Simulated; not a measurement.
The cost of calculations on CH2BBrClIn

CH2BBrClIn has 7 atoms, and is taken here with a charge of +1 and with spin multiplicity 2. A run at the CCSD(T)/def2-TZVPP level (230 basis functions) needed 9.5 s, on one NVIDIA H100 GPU and 2 threads of an AMD EPYC 7R13 (Zen 3).

Neighbour distances include: In–Br 2.93 Å, In–B 2.16 Å, C–Br 1.96 Å, C–Cl 1.71 Å. Single points, computed with an electronic-structure code. Settings: unrestricted; core potential.

Method     Basis                       Energy (hartree)  Correlation energy (hartree)  Wall time  Hardware                                            Notes
PBE-D4     def2-TZVPP (230 functions)  −3287.70878       –                             7.5 s      2 threads, AMD EPYC 7R13 (Zen 3)
r²SCAN-D4  def2-TZVPP (230 functions)  −3288.34701       –                             18 s       2 threads, AMD EPYC 7R13 (Zen 3)
B3LYP-D4   def2-TZVPP (230 functions)  −3288.48064       –                             13 s       2 threads, AMD EPYC 7R13 (Zen 3)
PBE0-D4    def2-TZVPP (230 functions)  −3287.83191       –                             13 s       2 threads, AMD EPYC 7R13 (Zen 3)
ωB97M-V    def2-TZVPP (230 functions)  −3288.10609       –                             29 s       2 threads, AMD EPYC 7R13 (Zen 3)
B2PLYP     def2-TZVPP (230 functions)  −3287.56413       –                             17 s       2 threads, AMD EPYC 7R13 (Zen 3)                    20 frozen orbitals
MP2        def2-QZVPP (415 functions)  −3286.13647       −1.50691                      6.5 s      1 × NVIDIA H100 + 2 threads, AMD EPYC 7R13 (Zen 3)  20 frozen orbitals
CCSD(T)    def2-TZVPP (230 functions)  −3285.60680       −1.04321                      9.5 s      1 × NVIDIA H100 + 2 threads, AMD EPYC 7R13 (Zen 3)  20 frozen orbitals

No ratio to PBE-D4/def2-TZVPP is drawn for the higher levels, because of different hardware or settings or searches for a lower state.

The CCSD(T)/def2-TZVPP run was launched with:
    dft run in.yaml --threads 2 --pin off --events-out ev --progress --plain --max-ram 22528MiB --backend cuda --devices 0, --max-vram 18GiB

Each time is the wall time of a single run on a host shared with other jobs, which makes it rough. Other jobs may have used the GPU too. The times of the program are those of a development build of December 2026. Unless noted, its times include a search for a lower state from other starts. The results hold for the settings shown, and need not be converged.
